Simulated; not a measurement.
# Mn3O3: results and run times by method

Mn3O3 has 6 atoms, and is taken here with a charge of +1 and with spin multiplicity 1. A run at the MP2/def2-TZVP level (228 basis functions) finished in 2.1 min, on 4 threads of an AMD EPYC 7R43 (Zen 3), building on an earlier run.

Neighbour distances: Mn–Mn 1.74 to 2.51 Å, Mn–O 1.70 to 2.49 Å, O–O 1.35 Å. Single points, computed with an electronic-structure code. Settings: def2-TZVP (228 functions); no search from other starts; started from an earlier run. Each one ran with 4 threads of an AMD EPYC 7R43 (Zen 3).

| Method | Energy (hartree) | Correlation energy (hartree) | HOMO–LUMO gap (eV) | Wall time | Notes |
| --- | --- | --- | --- | --- | --- |
| BLYP-D4 | −3678.60233 | – | 0.48 | 4.5 s |  |
| revPBE-D4 | −3678.07676 | – | 0.45 | 4.4 s |  |
| r²SCAN-D4 | −3678.16070 | – | 0.62 | 10 s |  |
| B3LYP-D4 | −3678.28693 | – | 2.38 | 23 s |  |
| PBE0-D4 | −3677.25289 | – | 2.81 | 37 s |  |
| MP2 | −3675.18665 | −2.32231 | – | 2.1 min | 18 frozen orbitals |

No ratio to BLYP-D4 is drawn for the higher levels, because of a start from an earlier run.

The MP2 run was launched with `dft run in.yaml --threads 4 --pin off --events-out ev --progress --plain --max-ram 4787MiB`.

Each time is the wall time of a single run on a host shared with other jobs, which makes it rough. The program was a development build of December 2026, and later builds may differ in speed. Results belong to these settings; their convergence is not shown here.
